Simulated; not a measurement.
# What PBE and CCSD(T) cost for C3H7Cl

C3H7Cl has 11 atoms, and is taken here as neutral and with spin multiplicity 1. A run at the CCSD(T)/def2-TZVPP level (233 basis functions) needed 90 s, on 4 threads of a virtual AMD Turin.

Neighbour distances: C–C 1.39 to 1.50 Å, C–H 1.08 to 1.27 Å. No bond of normal length joins Cl and C3H7, which come within 1.85 Å. The geometry comes from a search for a transition state. Single points, computed with an electronic-structure code. Hardware for each run: 4 threads of a virtual AMD Turin.

| Method | Basis | Energy (hartree) | Correlation energy (hartree) | HOMO–LUMO gap (eV) | Wall time | Notes |
| --- | --- | --- | --- | --- | --- | --- |
| BLYP-D4 | def2-TZVPP (233 functions) | −578.65293 | – | – | 2.5 s |  |
| PBE-D4 | def2-TZVPP (233 functions) | −578.35977 | – | – | 2.8 s |  |
| B97M-V | def2-TZVPP (233 functions) | −578.58945 | – | – | 6.5 s |  |
| r²SCAN-D4 | def2-TZVPP (233 functions) | −578.60314 | – | – | 3.7 s |  |
| HF | STO-3G (31 functions) | −570.69611 | – | – | 0.31 s |  |
| B3LYP-D4 | def2-TZVPP (233 functions) | −578.74257 | – | – | 2.7 s |  |
| PBE0-D4 | def2-TZVPP (233 functions) | −578.41070 | – | 4.53 | 2.8 s |  |
| ωB97M-V | def2-TZVPP (233 functions) | −578.60381 | – | – | 7.0 s |  |
| B2PLYP | def2-TZVPP (233 functions) | −578.45595 | – | – | 6.0 s | 8 frozen orbitals |
| MP2 | def2-QZVPP (451 functions) | −577.93445 | −0.77752 | – | 27 s | 8 frozen orbitals |
| RPA@PBE | def2-TZVPP (233 functions) | −578.31960 | −1.23430 | – | 5.5 s | 8 frozen orbitals |
| CCSD(T) | def2-TZVPP (233 functions) | −577.94446 | −0.80683 | – | 90 s | 8 frozen orbitals |

On like hardware and at like settings, B2PLYP/def2-TZVPP took about 2.2 times as long as PBE-D4/def2-TZVPP, RPA@PBE/def2-TZVPP about 2.0 times and CCSD(T)/def2-TZVPP about 33 times. No ratio to PBE-D4/def2-TZVPP is drawn for MP2/def2-QZVPP, since the runs differ in settings.

The CCSD(T)/def2-TZVPP run was launched with `dft run in.yaml --threads 4 --pin off --events-out ev --progress --plain --max-ram 9574MiB`.

Times are wall-clock times, each measured once on a shared host, where other jobs can slow it. The times of the program are those of a development build of December 2026. Unless noted, its times include a search for a lower state from other starts. Results belong to these settings; their convergence is not shown here.
